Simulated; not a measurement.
C3H5BrN2Si: results and run times by method

C3H5BrN2Si (SMILES [SiH3]c1[nH]cnc1Br) has 12 atoms, and is taken here as neutral and with spin multiplicity 1. A run at the CCSD(T)/def2-SVP level (145 basis functions) needed 3.6 min, on 2 threads of an AMD EPYC (Zen 3).

Neighbour distances include: C–Br 1.88 Å, Si–C 1.86 Å, C–N 1.32 to 1.39 Å, C–C 1.39 Å. Single points, run with an electronic-structure code. Hardware for each run: 2 threads of an AMD EPYC (Zen 3).

Method   Basis                       Energy (hartree)  Correlation energy (hartree)  Wall time  Notes
MP2      def2-TZVPP (315 functions)  −3088.11808       −1.27721                      85 s       19 frozen orbitals
CCSD(T)  def2-SVP (145 functions)    −3087.29385       −1.12446                      3.6 min    19 frozen orbitals

No cost ratio is given, since the runs differ in settings.

Another geometry was used too. Neighbour distances include: C–Br 1.87 Å, Si–C 1.87 Å, C–N 1.31 to 1.37 Å, C–C 1.38 Å. Single point, computed with an electronic-structure code. Settings: def2-SVP (145 functions); no search from other starts. r²SCAN-D4 took 15 s on 2 threads of an AMD EPYC (Zen 3). Result: energy −3089.74421 hartree, HOMO–LUMO gap 4.98 eV.

The CCSD(T)/def2-SVP run was launched with:
    dft run input.yaml --threads 2 --pin off --max-ram 5220MiB --events-out events.jsonl --progress --plain --runs-dir runs

Each time is the wall time of a single run on a host shared with other jobs, which makes it rough. The program was a development build of December 2026, and later builds may differ in speed. Unless noted, its times include a search for a lower state from other starts. The results hold for the settings shown, and need not be converged.
